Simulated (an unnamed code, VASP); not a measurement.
# LaCO: results and run times by method

The system is a crystal of composition LaCO. A relaxation of cell and atoms at the r²SCAN+rVV10 level (6 atoms, 8×8×8 k mesh) finished in 2.0 min in the unnamed code, on 2 threads of an Arm Neoverse V2.

Starting cell: 6 atoms, space group R-3m, edges of 8.166 Å, angles of 26.5°, 15.91 Å³ per atom. Relaxation of cell and atoms, computed with the unnamed code. Further output: fields on a grid. Settings: plane waves to 500 eV with PAW; an 8×8×8 k mesh; no spin polarisation. r²SCAN+rVV10 took 2.0 min on 2 threads of an Arm Neoverse V2. Result: relaxed volume 16.27 Å³/atom, no gap.

The cell is the same as at the start above. Single point with forces, stress and fields on a grid, computed with VASP 6.6.1. Settings: plane waves to 600 eV with PAW (C, La, O); a 6×6×6 k mesh; no spin polarisation; PBEsol. Result: gap 0.02 eV, pressure −0.2 GPa, largest force 0.013 eV/Å.

The r²SCAN+rVV10 run was launched with `dft run input.yaml --threads 2 --pin off --max-ram 2211MiB --backend cpu --events-out ev --progress --plain --runs-dir out`.

Times are wall-clock times, each measured once on a shared host, where other jobs can slow it. The unnamed code was a development build of December 2026, and later builds may differ in speed. Gaps are read on the k mesh, which can miss the band edges. The results hold for the settings shown, and need not be converged.
